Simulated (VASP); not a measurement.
# MgO (Fm-3m) in VASP: a series of runs, part 2 of 2

VASP 6.6.1. Earlier steps stand in the parts before.

### 3 Phonons, PBE

Contents of INCAR:

```
ALGO = Normal
EDIFF = 1E-8
ENCUT = 520
GGA = PE
IBRION = 8
ISIF = 2
ISMEAR = 0
LASPH = T
LCHARG = T
LEPSILON = T
LREAL = F
LWAVE = F
NBANDS = 11
NELM = 60
NSW = 1
PREC = Accurate
SIGMA = 0.01
```

Contents of KPOINTS:

```
k-points
0
Gamma
  10 10 10
```

Contents of POSCAR:

```
MgO
1.0
    0.0000000000      2.1268779578      2.1268779578
    2.1268779578      0.0000000000      2.1268779578
    2.1268779578      2.1268779578      0.0000000000
Mg O
1 1
Direct
    0.0000000000      0.0000000000      0.0000000000
    0.5000000000      0.5000000000      0.5000000000
```

Potentials or basis: VASP PAW PBE potentials, release 64 (Mg, O).

Started as:

```
$ cat potpaw_PBE.64/Mg/POTCAR potpaw_PBE.64/O/POTCAR > POTCAR
$ mpirun -np 1 vasp_std > vasp.out
```

OUTCAR:

```text
EDIFF = 1E-8
   ENCUT = 520
   GGA = PE
   IBRION = 8
   ISIF = 2
   ISMEAR = 0
   LASPH = T
   LEPSILON = T
   LREAL = F
   NELM = 60
   NSW = 1
   PREC = Accurate

 ion  position               nearest neighbor table
   1  0.000  0.000  0.000-   2 2.13   2 2.13   2 2.13   2 2.13   2 2.13   2 2.13
   2  0.500  0.500  0.500-   1 2.13   1 2.13   1 2.13   1 2.13   1 2.13   1 2.13

  LATTYP: Found a face centered cubic cell.
 ALAT       =     4.2537559156

  Lattice vectors:

 A1 = (   0.0000000000,   2.1268779578,   2.1268779578)
 A2 = (   2.1268779578,   0.0000000000,   2.1268779578)
 A3 = (   2.1268779578,   2.1268779578,   0.0000000000)

Analysis of symmetry for initial positions (statically):
=====================================================================
 Subroutine PRICEL returns:
 Original cell was already a primitive cell.

 Routine SETGRP: Setting up the symmetry group for a
 face centered cubic supercell.

 Subroutine GETGRP returns: Found 48 space group operations
 (whereof 48 operations were pure point group operations)
 out of a pool of 48 trial point group operations.

The static configuration has the point symmetry O_h .

Analysis of symmetry for dynamics (positions and initial velocities):
=====================================================================
 Subroutine PRICEL returns:
 Original cell was already a primitive cell.

 Routine SETGRP: Setting up the symmetry group for a
 face centered cubic supercell.

 Subroutine GETGRP returns: Found 48 space group operations
 (whereof 48 operations were pure point group operations)
 out of a pool of 48 trial point group operations.

The dynamic configuration has the point symmetry O_h .

 Subroutine INISYM returns: Found 48 space group operations
 (whereof 48 operations are pure point group operations),
 and found     1 'primitive' translations

----------------------------------------------------------------------------------------

                                     Primitive cell

  volume of cell :      19.2423

  direct lattice vectors                    reciprocal lattice vectors
     0.000000000  2.126877958  2.126877958    -0.235086361  0.235086361  0.235086361
     2.126877958  0.000000000  2.126877958     0.235086361 -0.235086361  0.235086361
     2.126877958  2.126877958  0.000000000     0.235086361  0.235086361 -0.235086361

  length of vectors
     3.007859653  3.007859653  3.007859653     0.407181522  0.407181522  0.407181522

  position of ions in fractional coordinates (direct lattice)
     0.000000000  0.000000000  0.000000000
     0.500000000  0.500000000  0.500000000

  ion indices of the primitive-cell ions
   primitive index   ion index
[... 525 lines left out ...]
    -0.00012  0.00000 -0.00000
     0.00000 -0.00012  0.00000
    -0.00000  0.00000 -0.00014

--------------------------------------- Ionic step        4  -------------------------------------------

------------------------ aborting loop because EDIFF is reached ----------------------------------------

[... ionic steps 5 to 6 ...]

--------------------------------------- Ionic step        7  -------------------------------------------

 Free energy of the ion-electron system (eV)
  ---------------------------------------------------
  ---------------------------------------------------
  free energy    TOTEN  =        -0.36011663 eV

  energy without entropy =       -0.36011663

------------------------ aborting loop because EDIFF is reached ----------------------------------------

 INTERNAL STRAIN TENSOR  FOR ION    2  DIRECTION 1   (eV/Angst):
 -----------------------------------------------------------------------------
    -0.00407 -0.00000  0.00000
     0.00000  0.00666  0.00000
    -0.00000  0.00000  0.00666

 MACROSCOPIC STATIC DIELECTRIC TENSOR (including local field effects in DFT)
 ------------------------------------------------------
           3.170534     0.000000    -0.000000
           0.000000     3.170534     0.000000
           0.000000     0.000000     3.170534
 ------------------------------------------------------

 PIEZOELECTRIC TENSOR (including local field effects)  for field in x, y, z        (e  Angst)
          XX          YY          ZZ          XY          YZ          ZX
  --------------------------------------------------------------------------------
  x     0.00000     0.00000     0.00000     0.00000     0.00000     0.00000
  y     0.00000     0.00000     0.00000     0.00000     0.00000     0.00000
  z     0.00000     0.00000     0.00000     0.00000     0.00000     0.00000

 PIEZOELECTRIC TENSOR (including local field effects)  for field in x, y, z        (C/m^2)
          XX          YY          ZZ          XY          YZ          ZX
  --------------------------------------------------------------------------------
  x     0.00000     0.00000     0.00000     0.00000     0.00000     0.00000
  y     0.00000     0.00000     0.00000     0.00000     0.00000     0.00000
  z     0.00000     0.00000     0.00000     0.00000     0.00000     0.00000

 BORN EFFECTIVE CHARGES (including local field effects) (in |e|, cummulative output)
 ---------------------------------------------------------------------------------
 ion    1
    1     1.98150    -0.00000    -0.00000
    2     0.00000     1.98150    -0.00000
    3     0.00000    -0.00000     1.98150
 ion    2
    1    -1.98150     0.00000     0.00000
    2     0.00000    -1.98150     0.00000
    3    -0.00000     0.00000    -1.98150

 INTERNAL STRAIN TENSOR FOR ION    2 for displacements in x,y,z  (eV/Angst):
          X           Y           Z          XY          YZ          ZX
  --------------------------------------------------------------------------------
  x     0.00000     0.00000     0.00000     0.00000     0.00000     0.00000
  y     0.00000     0.00000     0.00000     0.00000     0.00000     0.00000
  z     0.00000     0.00000     0.00000     0.00000     0.00000     0.00000

 SECOND DERIVATIVES (NOT SYMMETRIZED)
 ------------------------------------
               1X          1Y          1Z          2X          2Y          2Z
  1X    -4.791258    0.000000    0.000000    4.791258    0.000000    0.000000
  1Y     0.000000   -4.791258    0.000000    0.000000    4.791258    0.000000
  1Z     0.000000    0.000000   -4.791258    0.000000    0.000000    4.791258
  2X     4.809751    0.000000    0.000000   -4.809751    0.000000    0.000000
  2Y     0.000000    4.809751    0.000000    0.000000   -4.809751    0.000000
  2Z     0.000000    0.000000    4.809751    0.000000    0.000000   -4.809751

 Eigenvectors and eigenvalues of the dynamical matrix
 ----------------------------------------------------

   1 f  =   11.029408 THz    69.299812 2PiTHz  367.901437 cm-1    45.613944 meV
             X         Y         Z           dx          dy          dz
      0.000000  0.000000  0.000000     0.000000   -0.485306   -0.400661
      2.126878  2.126878  2.126878     0.000000    0.599294    0.494768
[... 21 lines left out ...]
   6 f/i=    0.010390 THz     0.065282 2PiTHz    0.346572 cm-1     0.042969 meV
             X         Y         Z           dx          dy          dz
      0.000000  0.000000  0.000000     0.000000    0.286162    0.722537
      2.126878  2.126878  2.126878     0.000000    0.231733    0.585108

--------------------------------------------------------------------------------------------------------

 MACROSCOPIC STATIC DIELECTRIC TENSOR IONIC CONTRIBUTION
 ------------------------------------------------------
           7.691431    -0.000000     0.000000
          -0.000000     7.691431    -0.000000
           0.000000    -0.000000     7.691431
 ------------------------------------------------------

 ELASTIC MODULI CONTR FROM IONIC RELAXATION (kBar)
 Direction    XX          YY          ZZ          XY          YZ          ZX
 --------------------------------------------------------------------------------
 XX           0.0000      0.0000      0.0000      0.0000      0.0000      0.0000
 YY           0.0000      0.0000      0.0000      0.0000      0.0000      0.0000
 ZZ           0.0000      0.0000      0.0000      0.0000      0.0000      0.0000
 XY           0.0000      0.0000      0.0000      0.0000      0.0000      0.0000
 YZ           0.0000      0.0000      0.0000      0.0000      0.0000      0.0000
 ZX           0.0000      0.0000      0.0000      0.0000      0.0000      0.0000
 --------------------------------------------------------------------------------

 PIEZOELECTRIC TENSOR IONIC CONTR  for field in x, y, z        (C/m^2)
          XX          YY          ZZ          XY          YZ          ZX
  --------------------------------------------------------------------------------
  x     0.00000     0.00000     0.00000     0.00000     0.00000     0.00000
  y     0.00000     0.00000     0.00000     0.00000     0.00000     0.00000
  z     0.00000     0.00000     0.00000     0.00000     0.00000     0.00000
```

It took 93 s on 1 thread of Intel Xeon Platinum 8488C (Sapphire Rapids), shared host; peak memory 0.19 GiB.

What came out:

```
Electronic dielectric tensor (diagonal)                 : 3.17
Born charges (mean of the diagonal)                     : Mg +1.98; O -1.98 e
Highest phonon frequency at Γ, LO-TO splitting left out : 368 cm⁻¹
```

Phonon frequencies in cm⁻¹ (negative: imaginary):
| q point | frequencies |
| --- | --- |
| (0.000, 0.000, 0.000) | 0 0 0 368 368 368 |

Electronic dielectric tensor:
```
3.17 0.00 0.00
0.00 3.17 0.00
0.00 0.00 3.17
```

Born effective charge tensors (e):
atom 1, Mg
```
1.98 0.00 0.00
0.00 1.98 0.00
0.00 0.00 1.98
```
atom 2, O
```
-1.98  0.00  0.00
 0.00 -1.98  0.00
 0.00  0.00 -1.98
```

### 4 Elastic constants, PBE

Contents of INCAR:

```
SYSTEM = MgO
PREC = Accurate ; ENCUT = 600
EDIFF = 1E-8 ; ISMEAR = 0
SIGMA = 0.01 ; LREAL = .FALSE.
LASPH = .TRUE. ; NELM = 60
ALGO = Normal ; ISIF = 3
LWAVE = .FALSE. ; LCHARG = .TRUE.
GGA = PE ; NBANDS = 11
IBRION = 6 ; NFREE = 2
POTIM = 0.015 ; NSW = 1
```

Contents of KPOINTS:

```
regular mesh
0
G
  10 10 10
  0 0 0
```

POSCAR is that of step 3.

Started as:

```
$ cat potpaw_PBE.64/Mg/POTCAR potpaw_PBE.64/O/POTCAR > POTCAR
$ mpirun -np 1 vasp_std > vasp.out
```

It took 3.1 min on 1 thread of Intel Xeon Platinum 8488C (Sapphire Rapids), shared host; peak memory 0.26 GiB.

Results (log left out):

```yaml
Elastic_constants_C11_C12_C44: 266, 89, 142 GPa
Voigt_bulk_modulus: 148 GPa
Highest_phonon_frequency_at_Γ_LO-TO_splitting_left_out: 368 cm⁻¹
```

Phonon frequencies in cm⁻¹ (negative: imaginary):
```tsv
q point	frequencies
(0.000, 0.000, 0.000)	0 0 0 368 368 368
```

Elastic tensor in Voigt notation (GPa, in the Cartesian axes of the cell as first typed):
```
266  89  89   0   0   0
 89 266  89   0   0   0
 89  89 266   0   0   0
  0   0   0 142   0   0
  0   0   0   0 142   0
  0   0   0   0   0 142
```

Clamped-ion elastic tensor (GPa):
```
266  89  89   0   0   0
 89 266  89   0   0   0
 89  89 266   0   0   0
  0   0   0 142   0   0
  0   0   0   0 142   0
  0   0   0   0   0 142
```

Pressure term: the cell is under a tension of 0.97 GPa (a pressure of −0.97 GPa), the mean of the first three numbers on OUTCAR's first "in kB" line. By the convention of its IBRION = 6 tables, VASP leaves the pressure out of the nine constants of the upper-left block (C11, C12, …, C33). The slopes of stress against strain, which give the moduli and decide stability, include it. So 0.97 GPa was taken from those nine, and the others, such as C44, are unchanged. That makes C11 266 GPa in place of 267, and the Voigt bulk modulus 148 GPa in place of 149.

### 5 Density of states, LDA

Contents of POSCAR:

```
MgO
1.0
    0.0000000000      2.1268522619      2.1268522619
    2.1268522619      0.0000000000      2.1268522619
    2.1268522619      2.1268522619      0.0000000000
Mg O
1 1
Direct
    0.0000000000      0.0000000000      0.0000000000
    0.5000000000      0.5000000000      0.5000000000
```

Contents of INCAR.step1:

```
SYSTEM = MgO
PREC = Accurate
ENCUT = 520
EDIFF = 1E-7
ISMEAR = 0
SIGMA = 0.02
LREAL = .False.
LASPH = .True.
NELM = 60
ALGO = Normal
ISIF = 2
LWAVE = .False.
LCHARG = .True.
NBANDS = 11
```

Contents of KPOINTS.step1:

```
regular mesh
0
Gamma
  10 10 10
  0 0 0
```

Contents of INCAR.step2:

```
SYSTEM = MgO
PREC = Accurate
ENCUT = 520
EDIFF = 1E-7
ISMEAR = -5
SIGMA = 0.02
LREAL = .False.
LASPH = .True.
NELM = 60
ALGO = Normal
ISIF = 2
LWAVE = .False.
LCHARG = .False.
LORBIT = 10
NBANDS = 11
NEDOS = 1001
ICHARG = 11
```

Contents of KPOINTS.step2:

```
regular mesh
0
Gamma
  15 15 15
  0 0 0
```

Potentials or basis: VASP PAW LDA potentials, release 64 (Mg, O).

Started as:

```
$ cat potpaw_LDA.64/Mg/POTCAR potpaw_LDA.64/O/POTCAR > POTCAR
$ cp INCAR.step1 INCAR
$ cp KPOINTS.step1 KPOINTS
$ mpirun -np 1 vasp_std > vasp.out
$ cp INCAR.step2 INCAR
$ cp KPOINTS.step2 KPOINTS
$ mpirun -np 1 vasp_std > vasp.out
```

Run time: 18 s. Hardware: 1 thread of Intel Xeon 8259CL, shared host; peak memory 0.14 GiB.

Results (log left out):

| Property | Result |
| --- | --- |
| Valence electrons inside the program's atomic spheres | Mg 0.40; O 5.05 |

Levels at points of the mesh, in eV from the valence-band top:
```
           k point  band 2  band 3  band 4  band 5  band 6  band 7
(0.00, 0.00, 0.00)    0.00    0.00    0.00    4.37   15.36   15.36
```

States per cell in windows of 1 eV (zero at the valence-band top; states under -8 eV left out):
| from (eV) | total | O2_p | Mg1_p | Mg1_s | O2_s | Mg1_d | O2_d |
| --- | --- | --- | --- | --- | --- | --- | --- |
| -8.0 | 0.00 | 0.00 | 0.00 | 0.00 | 0.00 | 0.00 | 0.00 |
| -7.0 | 0.00 | 0.00 | 0.00 | 0.00 | 0.00 | 0.00 | 0.00 |
| -6.0 | 0.00 | 0.00 | 0.00 | 0.00 | 0.00 | 0.00 | 0.00 |
| -5.0 | 0.21 | 0.09 | 0.00 | 0.02 | 0.00 | 0.00 | 0.00 |
| -4.0 | 1.48 | 0.69 | 0.05 | 0.08 | 0.02 | 0.01 | 0.00 |
| -3.0 | 0.81 | 0.43 | 0.03 | 0.02 | 0.01 | 0.01 | 0.00 |
| -2.0 | 1.70 | 1.06 | 0.05 | 0.02 | 0.01 | 0.02 | 0.00 |
| -1.0 | 1.82 | 1.26 | 0.03 | 0.00 | 0.00 | 0.03 | 0.00 |
| 0.0 | 0.00 | 0.00 | 0.00 | 0.00 | 0.00 | 0.00 | 0.00 |
| 1.0 | 0.00 | 0.00 | 0.00 | 0.00 | 0.00 | 0.00 | 0.00 |
| 2.0 | 0.00 | 0.00 | 0.00 | 0.00 | 0.00 | 0.00 | 0.00 |
| 3.0 | 0.00 | 0.00 | 0.00 | 0.00 | 0.00 | 0.00 | 0.00 |
| 4.0 | 0.01 | 0.00 | 0.00 | 0.00 | 0.00 | 0.00 | 0.00 |
| 5.0 | 0.05 | 0.01 | 0.00 | 0.01 | 0.01 | 0.00 | 0.00 |
| 6.0 | 0.12 | 0.02 | 0.00 | 0.02 | 0.02 | 0.00 | 0.00 |
| 7.0 | 0.33 | 0.05 | 0.03 | 0.03 | 0.04 | 0.00 | 0.00 |

### 6 Comparison with measurements

Step 3. A measured high-frequency dielectric constant of MgO is 2.95 (295 K; “Infrared Optical Properties of Ferropericlase (Mg1-xFexO): Experiment and Theory”, 2007, arxiv:0704.2267); the calculated 3.17 misses it by +7.5 %.
